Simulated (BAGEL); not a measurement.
# C2HCl2O: results and run times by method

C2HCl2O (SMILES [O-]C=C(Cl)Cl) has 6 atoms, and is taken here with a charge of −1 and with spin multiplicity 1. A run at the B3LYP/6-31G* level (80 basis functions) finished in 8.4 s in BAGEL, on 1 thread of an Arm Neoverse V1.

Neighbour distances: C–Cl 1.74 to 1.75 Å, C–O 1.25 Å, C–C 1.36 Å, C–H 1.12 Å. Single points, run with BAGEL 1.2.2. Settings: 6-31G* (80 functions); density fitting with qzvpp-jkfit. Each run used 1 thread of an Arm Neoverse V1.

| Method | Energy (hartree) | HOMO–LUMO gap (eV) | Wall time |
| --- | --- | --- | --- |
| HF | −1070.11021 | 12.48 | 1.8 s |
| B3LYP | −1072.41811 | 4.98 | 8.4 s |
| PBE0 | −1071.92593 | 5.46 | 7.2 s |

No ratio to HF is drawn for B3LYP or PBE0, because of a very short run. The highest filled level lies above zero in at least one run, where the extra charge is then held only by the finite basis.

The B3LYP run was launched with `BAGEL_NUM_THREADS=1 BAGEL input.json > input.out`.

Times are wall-clock times, each measured once on a host shared with other jobs, which makes it rough. Results belong to these settings; their convergence is not shown here.
